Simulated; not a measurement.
# How long does r²SCAN take for C5H11NS?

C5H11NS (SMILES CN=CCCCS) has 18 atoms, and is taken here as neutral and with spin multiplicity 1. A run at the r²SCAN-D4/def2-SVP level (157 basis functions) finished in 2.3 s, on 4 threads of an Arm Neoverse V1. Every run below took under ten seconds.

Neighbour distances include: C–S 1.83 Å, C–N 1.25 to 1.44 Å, C–C 1.50 to 1.53 Å, S–H 1.33 Å. Single points, computed with an electronic-structure code. Each run used 4 threads of an Arm Neoverse V1.
- r²SCAN-D4 (def2-SVP, 157 functions; no search from other starts): 2.3 s; energy −649.57682 hartree
- HF (STO-3G, 50 functions): 0.22 s; energy −640.31427 hartree

No ratio is drawn from the two times, since the runs differ in settings.

The r²SCAN-D4/def2-SVP run was launched with `dft run input.yaml --threads 4 --pin off --max-ram 7830MiB --events-out events.jsonl --progress --plain --runs-dir runs`.

Times are wall-clock times, each measured once on a shared host, where other jobs can slow it. The program was a development build of December 2026, and later builds may differ in speed. Unless noted, its times include a search for a lower state from other starts. The results hold for the settings shown, and need not be converged.
